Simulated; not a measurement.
# Timings for BeHg2Te3: PBE, HSE06 and more

The system is a crystal of composition BeHg2Te3. A run at the HSE06 level (6 atoms, 4×4×4 k mesh) needed 3.6 min, on 4 threads of an Arm Neoverse V2.

Cell: 6 atoms, space group Imm2, edges of 7.639 Å, angles of 146.6°, 60.6° and 131°, 30.57 Å³ per atom. Single points with forces, stress and bands on a path, computed with an electronic-structure code. Settings: no spin polarisation. Hardware for each run: 4 threads of an Arm Neoverse V2.
- PBE (plane waves to 420 eV with PAW; 8×8×8 mesh): 28 s; gap 0.20 eV, pressure 1.1 GPa, largest force 0.166 eV/Å
- r²SCAN (plane waves to 500 eV with PAW; 8×8×8 mesh; also fields on a grid): 49 s; gap 0.54 eV, pressure 0.0 GPa, largest force 0.004 eV/Å
- HSE06 (plane waves to 420 eV with PAW; 4×4×4 mesh; also fields on a grid): 3.6 min; gap 0.94 eV, pressure −0.3 GPa, largest force 0.014 eV/Å
- PBE0 (plane waves to 420 eV with PAW; 4×4×4 mesh): 3.7 min; gap 1.54 eV, pressure −0.4 GPa, largest force 0.026 eV/Å

No ratio to PBE is drawn for r²SCAN, HSE06 or PBE0, since the runs differ in settings.

Starting cell: 6 atoms, space group Imm2, edges of 7.699 Å, angles of 146.6°, 60.6° and 131°, 31.32 Å³ per atom. Relaxation of cell and atoms, computed with an electronic-structure code. Further output: fields on a grid. Settings: plane waves to 500 eV with PAW; a 6×6×6 k mesh; no spin polarisation. r²SCAN took 1.7 min on 4 threads of an Arm Neoverse V2. Result: relaxed volume 30.57 Å³/atom, gap 0.54 eV.

The HSE06 run was launched with `dft run input.yaml --threads 4 --pin off --max-ram 5529MiB --backend cpu --events-out ev --progress --plain --runs-dir out`.

Times are wall-clock times, each measured once on a host shared with other jobs, which makes it rough. The times of the program are those of a development build of December 2026. Gaps are read on the k mesh, which can miss the band edges. The results hold for the settings shown, and need not be converged.
